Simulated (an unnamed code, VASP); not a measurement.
# How long does HSE06 take for W2CuInO8?

The system is a periodic cell of composition W2CuInO8. A run at the HSE06 level (24 atoms, 2×2×4 k mesh) finished in 6.2 min in the unnamed code, on 6 threads of an Intel Xeon Platinum 8259CL (Cascade Lake).

Cell: 24 atoms, space group C2/c, edges of 7.551, 7.551 and 4.967 Å, angles of 90.9°, 90.9° and 101.2°, 11.57 Å³ per atom. Single points with forces, stress, DOS, Bader charges, populations and fields on a grid, computed with the unnamed code. Settings: no spin polarisation. Each run used 6 threads of an Intel Xeon Platinum 8259CL (Cascade Lake).

| Method | Basis | k mesh | Gap (eV) | Pressure (GPa) | Largest force (eV/Å) | Wall time | Notes |
| --- | --- | --- | --- | --- | --- | --- | --- |
| r²SCAN | PAW (an earlier set), 500 eV | 4×4×4 | 0.87 | 0.0 | 0.042 | 2.1 min | also bands on a path |
| HSE06 | PAW (an earlier set), 420 eV | 2×2×4 | 1.73 | −1.4 | 0.922 | 6.2 min | also bands on a path |
| PBE0 | PAW (an earlier set), 420 eV | 2×2×4 | 2.45 | −1.5 | 0.944 | 3.6 min |  |

No ratio to r²SCAN is drawn for HSE06 or PBE0, since the runs differ in settings.

Starting cell: 24 atoms, space group C2/c, edges of 7.566, 7.566 and 4.986 Å, angles of 90.7°, 90.7° and 100.7°, 11.68 Å³ per atom. Relaxation of cell and atoms, run with the unnamed code. Settings: plane waves to 500 eV with PAW (an earlier set); a 2×2×2 k mesh; no spin polarisation. r²SCAN took 81 s on 6 threads of an Intel Xeon Platinum 8259CL (Cascade Lake). Result: relaxed volume 11.57 Å³/atom, gap 0.89 eV.

Cell: 24 atoms, space group C2/c, edges of 7.551, 7.551 and 4.967 Å, angles of 90.9°, 90.9° and 101.2°, 11.57 Å³ per atom. Single points with forces and stress, computed with VASP 6.6.1. Settings: plane waves to 660 eV with PAW (Cu, In_d, O, W_sv); a 2×2×2 k mesh.

| Method | Gap (eV) | Pressure (GPa) | Largest force (eV/Å) | Hardware | Notes |
| --- | --- | --- | --- | --- | --- |
| r²SCAN | 0.90 | 2.3 | 0.414 | 1 MPI rank, Intel Xeon (Emerald Rapids) | no spin polarisation |
| r²SCAN+SOC | – | 2.5 | 0.452 | 1 × NVIDIA H100 + 4 MPI ranks, AMD EPYC 7R13 (Zen 3) | noncollinear spin; also populations |

The HSE06 run was launched with `dft run input.yaml --threads 6 --pin off --max-ram 14336MiB --backend cpu --events-out ev --progress --plain --runs-dir out`.

Each time is the wall time of a single run on a host shared with other jobs, which makes it rough. The times of the unnamed code are those of a development build of December 2026. Gaps are read on the k mesh, which can miss the band edges. Results belong to these settings; their convergence is not shown here.
